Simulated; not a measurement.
# Timings for CH6BeSeSi: r²SCAN and PBE0

CH6BeSeSi (SMILES [CH3][Be][Se][SiH3]) has 10 atoms, and is taken here as neutral and with spin multiplicity 3, which need not be its ground state. A run at the PBE0/def2-TZVPD level (213 basis functions) needed 33 s, on 2 threads of an Arm Neoverse V1. Every run below took under a minute.

Neighbour distances include: Si–Se 2.29 Å, Be–Se 2.03 Å, Be–C 1.67 Å, Si–H 1.49 to 1.50 Å. Single point, computed with an electronic-structure code. Settings: def2-TZVPD (213 functions); unrestricted. PBE0 took 33 s on 2 threads of an Arm Neoverse V1. Result: energy −2746.92788 hartree.

Another geometry was used too. Neighbour distances include: Si–Se 2.29 Å, Be–Se 2.00 Å, Be–C 1.72 Å, Si–H 1.45 to 1.46 Å. Single point, run with an electronic-structure code. Settings: def2-SVP (103 functions); unrestricted; no search from other starts. r²SCAN-D4 took 3.9 s on 2 threads of an Arm Neoverse V1. Result: energy −2746.89464 hartree.

The PBE0/def2-TZVPD run was launched with `dft run input.yaml --threads 2 --pin off --max-ram 4350MiB --events-out events.jsonl --progress --plain --runs-dir runs`.

Times are wall-clock times, each measured once on a host shared with other jobs, which makes it rough. The program was a development build of December 2026, and later builds may differ in speed. Unless noted, its times include a search for a lower state from other starts. The results hold for the settings shown, and need not be converged.
